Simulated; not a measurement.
# C2H10OSi at 12 levels of theory: results, times and hardware

C2H10OSi has 14 atoms, and is taken here as neutral and with spin multiplicity 1. A run at the CCSD(T)/def2-TZVPP level (275 basis functions) took 1.7 min, on 8 threads of an Arm Neoverse V1. Every run below took under five minutes.

Neighbour distances: Si–C 1.87 Å, Si–H 1.49 to 1.50 Å, O–H 0.96 Å, C–H 1.09 Å. No bond of normal length joins C2H8Si and H2O, which come within 2.06 Å. The geometry need not be a minimum. Single points, run with an electronic-structure code. Each one ran with 8 threads of an Arm Neoverse V1.

| Method | Basis | Energy (hartree) | Correlation energy (hartree) | HOMO–LUMO gap (eV) | Wall time | Notes |
| --- | --- | --- | --- | --- | --- | --- |
| LDA | def2-TZVPP (275 functions) | −444.51937 | – | – | 0.85 s |  |
| PBE-D4 | def2-TZVPP (275 functions) | −446.68814 | – | – | 1.3 s |  |
| B97M-V | def2-TZVPP (275 functions) | −446.94504 | – | – | 5.5 s |  |
| r²SCAN-D4 | def2-TZVPP (275 functions) | −446.92302 | – | – | 2.6 s |  |
| HF | STO-3G (34 functions) | −440.06312 | – | – | 0.10 s |  |
| B3LYP-D4 | def2-TZVPP (275 functions) | −447.08910 | – | – | 1.6 s |  |
| PBE0-D4 | def2-TZVPP (275 functions) | −446.73816 | – | 9.37 | 1.8 s |  |
| ωB97M-V | def2-TZVPP (275 functions) | −446.92735 | – | – | 5.5 s |  |
| B2PLYP | def2-TZVPP (275 functions) | −446.78570 | – | – | 3.4 s | 8 frozen orbitals |
| MP2 | def2-QZVPP (541 functions) | −446.27649 | −0.81244 | – | 15 s | 8 frozen orbitals |
| RPA@PBE | def2-TZVPP (275 functions) | −446.70113 | −1.29825 | – | 3.6 s | 8 frozen orbitals |
| CCSD(T) | def2-TZVPP (275 functions) | −446.28697 | −0.83993 | – | 1.7 min | 8 frozen orbitals |

On like hardware and at like settings, B2PLYP/def2-TZVPP took about 2.6 times as long as PBE-D4/def2-TZVPP, RPA@PBE/def2-TZVPP about 2.7 times and CCSD(T)/def2-TZVPP about 80 times. No ratio to PBE-D4/def2-TZVPP is drawn for MP2/def2-QZVPP, since the runs differ in settings.

The CCSD(T)/def2-TZVPP run was launched with `dft run in.yaml --threads 8 --pin off --events-out ev --progress --plain --max-ram 19148MiB`.

Times are wall-clock times, each measured once on a shared host, where other jobs can slow it. The program was a development build of December 2026, and later builds may differ in speed. Unless noted, its times include a search for a lower state from other starts. Results belong to these settings; their convergence is not shown here.
